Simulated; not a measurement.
# Timings for C5H8OSi: r²SCAN, CCSD(T) and more

C5H8OSi (SMILES C=CC(C=O)=C[SiH3]) has 15 atoms, and is taken here as neutral and with spin multiplicity 1. A run at the CCSD(T)/def2-SVP level (142 basis functions) needed 28 s, on 2 threads of an Intel Xeon Platinum 8488C (Sapphire Rapids). Every run below took under a minute.

Neighbour distances include: Si–C 1.89 Å, C–O 1.21 Å, C–C 1.34 to 1.48 Å, Si–H 1.49 to 1.50 Å. Single points, run with an electronic-structure code. Hardware for each run: 2 threads of an Intel Xeon Platinum 8488C (Sapphire Rapids).

| Method | Basis | Energy (hartree) | Correlation energy (hartree) | Wall time | Notes |
| --- | --- | --- | --- | --- | --- |
| MP2 | def2-TZVPP (340 functions) | −559.00284 | −1.15019 | 15 s | 11 frozen orbitals |
| CCSD(T) | def2-SVP (142 functions) | −558.48752 | −1.04038 | 28 s | 11 frozen orbitals |

No cost ratio is given, since the runs differ in settings.

Another geometry was used too. Neighbour distances include: Si–C 1.89 Å, C–O 1.21 Å, C–C 1.33 to 1.46 Å, Si–H 1.46 to 1.48 Å. Single point, computed with an electronic-structure code. Settings: def2-SVP (142 functions); no search from other starts. r²SCAN-D4 took 1.9 s on 2 threads of an Intel Xeon Platinum 8488C (Sapphire Rapids). Result: energy −559.52609 hartree, HOMO–LUMO gap 3.33 eV.

The CCSD(T)/def2-SVP run was launched with `dft run input.yaml --threads 2 --pin off --max-ram 5220MiB --events-out events.jsonl --progress --plain --runs-dir runs`.

Each time is the wall time of a single run on a shared host, where other jobs can slow it. The times of the program are those of a development build of December 2026. Unless noted, its times include a search for a lower state from other starts. Results belong to these settings; their convergence is not shown here.
